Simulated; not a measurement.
# The cost of calculations on Ba8Bi4H2O

The system is a crystal of composition Ba8Bi4H2O. A run at the HSE06 level (15 atoms, 4×4×4 k mesh) needed 10 min, on one NVIDIA H100 GPU and 2 threads of an AMD EPYC 7R13 (Zen 3).

Cell: 15 atoms, space group I4/mmm, edges of 19.604 Å, angles of 164.6°, 164.6° and 21.9°, 35.48 Å³ per atom. Single points with forces, stress and bands on a path, run with an electronic-structure code. Settings: no spin polarisation. Each run used one NVIDIA H100 GPU and 2 threads of an AMD EPYC 7R13 (Zen 3).

| Method | Basis | k mesh | Gap (eV) | Pressure (GPa) | Largest force (eV/Å) | Wall time | Notes |
| --- | --- | --- | --- | --- | --- | --- | --- |
| PBE | PAW, 420 eV | 8×8×8 | 0.58 | 0.3 | 0.027 | 40 s |  |
| r²SCAN | PAW, 500 eV | 8×8×8 | 0.90 | 0.0 | 0.004 | 29 s |  |
| HSE06 | PAW, 420 eV | 4×4×4 | 1.08 | −0.2 | 0.048 | 10 min | also fields on a grid |
| PBE0 | PAW, 420 eV | 4×4×4 | 1.68 | −0.2 | 0.047 | 8.7 min |  |

No ratio to PBE is drawn for r²SCAN, HSE06 or PBE0, since the runs differ in settings.

Starting cell: 15 atoms, space group I4/mmm, edges of 19.651 Å, angles of 164.6°, 164.6° and 21.9°, 35.79 Å³ per atom. Relaxation of cell and atoms, computed with an electronic-structure code. Settings: plane waves to 500 eV with PAW; a 6×6×6 k mesh; no spin polarisation. r²SCAN took 58 s on one NVIDIA H100 GPU and 2 threads of an AMD EPYC 7R13 (Zen 3). Result: relaxed volume 35.48 Å³/atom, gap 0.90 eV.

Each time is the wall time of a single run on a host shared with other jobs, which makes it rough. Other jobs may have used the GPU too. The times of the program are those of a development build of December 2026. Gaps are read on the k mesh, which can miss the band edges. The results hold for the settings shown, and need not be converged.
